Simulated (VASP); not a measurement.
# TlBr: results and run times by method

The system is TlBr in a periodic box. A run at the r²SCAN level (2 atoms, 1×1×1 k mesh) took 4.7 min in VASP, with 1 MPI rank on an Intel Xeon 6975P-C (Granite Rapids).

Cell: 2 atoms, edges of 9.000, 9.000 and 12.000 Å, angles of 90°. Single points with forces, computed with VASP 6.6.1. Settings: plane waves to 520 eV with PAW (Br, Tl_d); a 1×1×1 k mesh; no spin polarisation.
- PBEsol: 1.9 min with 1 MPI rank on an Intel Xeon Platinum 8488C (Sapphire Rapids); gap 3.82 eV, largest force 0.169 eV/Å
- r²SCAN: 4.7 min with 1 MPI rank on an Intel Xeon 6975P-C (Granite Rapids); gap 4.30 eV, largest force 0.045 eV/Å

No ratio is drawn from the two times, since the runs differ in hardware and settings. From PBEsol to r²SCAN the gap goes from 3.82 to 4.30 eV. A busy host probably lengthened the runs of PBEsol and r²SCAN.

The r²SCAN run was launched with `mpirun -np 1 vasp_gam > vasp.out`.

Each time is the wall time of a single run on a shared host, where other jobs can slow it. Gaps lie between the cell's highest filled and lowest empty level on the k mesh. The results hold for the settings shown, and need not be converged.
